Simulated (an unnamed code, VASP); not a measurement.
The cost of calculations on Zr4

The system is a supercell of composition Zr4. A relaxation of the atoms and part of the cell at the r²SCAN level (4 atoms, 18×18×8 k mesh) needed 32 s in the unnamed code, on 4 threads of an Intel Xeon 6975P-C (Granite Rapids).

Starting cell: 4 atoms, edges of 3.236, 3.236 and 10.367 Å, angles of 90°, 90° and 120°, 23.50 Å³ per atom. Relaxation of the atoms and part of the cell, run with the unnamed code. Further output: fields on a grid. Settings: plane waves to 500 eV with PAW (an earlier set); an 18×18×8 k mesh; no spin polarisation. r²SCAN took 32 s on 4 threads of an Intel Xeon 6975P-C (Granite Rapids). Result: relaxed volume 23.42 Å³/atom, no gap.

Another structure of this composition: 4 atoms, edges of 3.231, 3.231 and 10.338 Å, angles of 90°, 90° and 120°, 23.36 Å³ per atom. Single point with forces, stress and fields on a grid, run with VASP 6.6.1. Settings: plane waves to 400 eV with PAW (Zr_sv); an 18×18×8 k mesh; no spin polarisation; PBE with 1 MPI rank on an AMD EPYC (Zen 5). Result: no gap, pressure −0.1 GPa.

The r²SCAN run was launched with:
    dft run input.yaml --threads 4 --pin off --max-ram 10240MiB --backend cpu --events-out ev --progress --plain --runs-dir out

Times are wall-clock times, each measured once on a shared host, where other jobs can slow it. The unnamed code was a development build of December 2026, and later builds may differ in speed. The results hold for the settings shown, and need not be converged.
